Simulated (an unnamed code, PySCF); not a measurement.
# Timings for C5H4N4: r²SCAN, CCSD(T) and more

C5H4N4 (SMILES Cc1nncc(C#N)n1) has 13 atoms, and is taken here as neutral and with spin multiplicity 1. A run at the CCSD(T)/def2-SVP level (146 basis functions) needed 40 s in the unnamed code, on 4 threads of an Arm Neoverse V2.

Neighbour distances: N–N 1.32 Å, C–N 1.16 to 1.34 Å, C–C 1.41 to 1.50 Å, C–H 1.09 to 1.10 Å. Single points, run with the unnamed code. Each run used 4 threads of an Arm Neoverse V2.
- MP2 (def2-TZVPP, 335 functions; 9 frozen orbitals): 11 s; energy −411.10439 hartree, correlation energy −1.55284 hartree
- CCSD(T) (def2-SVP, 146 functions; 9 frozen orbitals): 40 s; energy −410.44840 hartree, correlation energy −1.36541 hartree

No cost ratio is given, since the runs differ in settings.

Another geometry was used too. Neighbour distances: N–N 1.30 Å, C–N 1.14 to 1.33 Å, C–C 1.41 to 1.48 Å, C–H 1.08 to 1.09 Å. NMR calculation with field gradients, run with PySCF 2.14.0 (with in-house routines). Settings: pcSseg-1 (173 functions); density fitting; PBE0. Result: mean C shielding 63.7 ppm, mean H shielding 26.83 ppm, HOMO–LUMO gap 4.33 eV.

Neighbour distances: N–N 1.30 Å, C–N 1.14 to 1.33 Å, C–C 1.41 to 1.48 Å, C–H 1.08 to 1.09 Å. Single point, run with the unnamed code. Settings: def2-SVP (146 functions); no search from other starts. r²SCAN-D4 took 2.0 s on 4 threads of an Arm Neoverse V2. Result: energy −411.33912 hartree.

The CCSD(T)/def2-SVP run was launched with `dft run input.yaml --threads 4 --pin off --max-ram 7830MiB --events-out events.jsonl --progress --plain --runs-dir runs`.

Times are wall-clock times, each measured once on a shared host, where other jobs can slow it. The times of the unnamed code are those of a development build of December 2026. Unless noted, its times include a search for a lower state from other starts. Results belong to these settings; their convergence is not shown here.
